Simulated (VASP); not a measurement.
# USe at 2 levels of theory: results, times and hardware

The system is a crystal of composition USe. A run at the r²SCAN level (2 atoms, 10×10×10 k mesh) needed 16 min in VASP, with 1 MPI rank on an Intel Xeon Platinum 8559C (Emerald Rapids).

Cell: 2 atoms, space group F-43m, edges of 4.703 Å, angles of 60°, 36.78 Å³ per atom. Single points with populations, run with VASP 6.6.1. Settings: spin-polarised.

| Method | Basis | k mesh | Gap (eV) | Pressure (GPa) | Net moment (μB) | Wall time | Hardware | Notes |
| --- | --- | --- | --- | --- | --- | --- | --- | --- |
| PBEsol | PAW (Se, U), 500 eV | 6×6×6 | none | −5.8 | 3.99 | 52 s | 1 MPI rank, Intel Xeon Platinum 8375C (Ice Lake) | also fields on a grid |
| r²SCAN | PAW (Se, U), 800 eV | 10×10×10 | none | −4.1 | 4.00 | 16 min | 1 MPI rank, Intel Xeon Platinum 8559C (Emerald Rapids) |  |

No cost ratio is given, since the runs differ in hardware and settings. The time of r²SCAN includes a first step with PBE, which took 2.6 min.

Each step of the r²SCAN run was launched with `mpirun -np 1 vasp_std > vasp.out`.

Each time is the wall time of a single run on a shared host, where other jobs can slow it. Some runs may not have reached the lowest state. The results hold for the settings shown, and need not be converged.
